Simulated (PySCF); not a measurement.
Timings for TbSF: BP86 and TPSS

TbSF has 3 atoms, and is taken here with a charge of +1 and with spin multiplicity 1. A run at the TPSS level (62 basis functions) took 2.9 s in PySCF, on 2 threads of an Arm Neoverse V1, building on an earlier run. Every run below took under ten seconds.

Neighbour distances: Tb–S 2.20 Å, Tb–F 1.91 Å. Single points with forces, computed with PySCF 2.14.0. Settings: Tb lcecp-2-SVP with ECP53, S def2-SVP, F def2-SVP (62 functions); density fitting; 7 f electrons in the core, outside the multiplicity; started from an earlier run. Hardware for each run: 2 threads of an Arm Neoverse V1.

Method  Energy (hartree)  HOMO–LUMO gap (eV)  Wall time
BP86    −541.12022        2.31                2.3 s
TPSS    −541.04324        2.42                2.9 s

No cost ratio is given, because of a start from an earlier run.

The TPSS run was launched with:
    OMP_NUM_THREADS=2 python run.py

Each time is the wall time of a single run on a host shared with other jobs, which makes it rough. The results hold for the settings shown, and need not be converged.
